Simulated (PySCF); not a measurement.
# How long does PBE0 take for H2SeO3?

H2SeO3 (SMILES O=[Se](O)O) has 6 atoms, and is taken here as neutral and with spin multiplicity 1. An NMR calculation at the PBE0/pcSseg-1 level (102 basis functions) finished in 4.7 s in PySCF, on 1 thread of an Arm Neoverse V1. Every run below took under a minute.

Neighbour distances: Se–O 1.61 to 1.78 Å, O–H 0.97 Å. NMR calculations, run with PySCF 2.14.0 (with in-house routines). Settings: density fitting. Hardware for each run: 1 thread of an Arm Neoverse V1.
- PBE0 (pcSseg-1, 102 functions; continuum solvent, dimethylsulfoxide): 4.7 s; mean H shielding 26.71 ppm, HOMO–LUMO gap 7.95 eV
- ωB97X-D (pcSseg-2, 199 functions): 17 s; mean H shielding 27.71 ppm, HOMO–LUMO gap 11.46 eV

No cost ratio is given, since the runs differ in settings.

Times are wall-clock times, each measured once on a host shared with other jobs, which makes it rough. Results belong to these settings; their convergence is not shown here.
